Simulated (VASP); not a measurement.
# Timings for BaPdO3: PBEsol and r²SCAN

The system is a crystal of composition BaPdO3. A run at the r²SCAN level (5 atoms, 8×8×8 k mesh) finished in 4.2 min in VASP, with 1 MPI rank on an Intel Xeon Platinum 8259CL (Cascade Lake).

Cell: 5 atoms, space group Pm-3m, edges of 4.047 Å, angles of 90°, 13.25 Å³ per atom. Single points, computed with VASP 6.6.1. Settings: no spin polarisation.

| Method | Basis | k mesh | Gap (eV) | Pressure (GPa) | Wall time | Hardware | Notes |
| --- | --- | --- | --- | --- | --- | --- | --- |
| PBEsol | PAW (Ba_sv, O, Pd), 600 eV | 5×5×5 | none | −0.3 | 82 s | 1 MPI rank, Intel Xeon | symmetry off; also fields on a grid |
| r²SCAN | PAW (Ba_sv, O, Pd), 520 eV | 8×8×8 | none | 2.3 | 4.2 min | 1 MPI rank, Intel Xeon Platinum 8259CL (Cascade Lake) |  |

No cost ratio is given, since the runs differ in hardware and settings. The time of r²SCAN includes a first step with PBE, which took 63 s.

Each step of the r²SCAN run was launched with `mpirun -np 1 vasp_std > vasp.out`.

Each time is the wall time of a single run on a host shared with other jobs, which makes it rough. The results hold for the settings shown, and need not be converged.
